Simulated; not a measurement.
# C2H8InS at 2 levels of theory: results, times and hardware

C2H8InS (SMILES C[S+](C)[InH2]) has 12 atoms, and is taken here with a charge of +1 and with spin multiplicity 1. A run at the r²SCAN-D4/def2-SVP level (112 basis functions) took 2.4 s, on 2 threads of an Intel Xeon Platinum 8259CL (Cascade Lake).

Neighbour distances: In–S 2.66 Å, C–S 1.82 Å, In–H 1.73 Å, C–H 1.09 to 1.10 Å. Single points, run with an electronic-structure code. Hardware for each run: 2 threads of an Intel Xeon Platinum 8259CL (Cascade Lake).

| Method | Basis | Energy (hartree) | HOMO–LUMO gap (eV) | Wall time | Notes |
| --- | --- | --- | --- | --- | --- |
| r²SCAN-D4 | def2-SVP (112 functions) | −668.88959 | 4.81 | 2.4 s | no search from other starts; core potential |
| HF | STO-3G (54 functions) | −6155.40568 | – | 0.81 s |  |

No cost ratio is given, since the runs differ in settings.

The r²SCAN-D4/def2-SVP run was launched with `dft run input.yaml --threads 2 --pin off --max-ram 4350MiB --events-out events.jsonl --progress --plain --runs-dir runs`.

Each time is the wall time of a single run on a host shared with other jobs, which makes it rough. The program was a development build of December 2026, and later builds may differ in speed. Unless noted, its times include a search for a lower state from other starts. The results hold for the settings shown, and need not be converged.
